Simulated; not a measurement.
# What PBE and PBE0 cost for Ag2S

Ag2S has 3 atoms, and is taken here as neutral and with spin multiplicity 1. A run at the PBE0-D4/def2-TZVP level (117 basis functions) took 1.4 s, on 4 threads of an Arm Neoverse V1. Every run below took under ten seconds.

Neighbour distances: Ag–S 2.35 Å. Single points, computed with an electronic-structure code. Settings: def2-TZVP (117 functions); core potential. Hardware for each run: 4 threads of an Arm Neoverse V1.

| Method | Energy (hartree) | HOMO–LUMO gap (eV) | Dipole (D) | Wall time | Notes |
| --- | --- | --- | --- | --- | --- |
| PBE-D4 | −692.08566 | 1.30 | – | 0.95 s | no search from other starts; started from an earlier run |
| r²SCAN-D4 | −692.29199 | 1.62 | – | 2.8 s | no search from other starts; started from an earlier run |
| PBE0-D4 | −692.07273 | – | 4.33 | 1.4 s | also forces |

No ratio to PBE-D4 is drawn for r²SCAN-D4 or PBE0-D4, because of different settings or a start from an earlier run.

The PBE0-D4 run was launched with `dft run in.yaml --threads 4 --pin off --events-out ev --progress --plain --max-ram 3916MiB`.

Each time is the wall time of a single run on a shared host, where other jobs can slow it. The times of the program are those of a development build of December 2026. Unless noted, its times include a search for a lower state from other starts. Results belong to these settings; their convergence is not shown here.
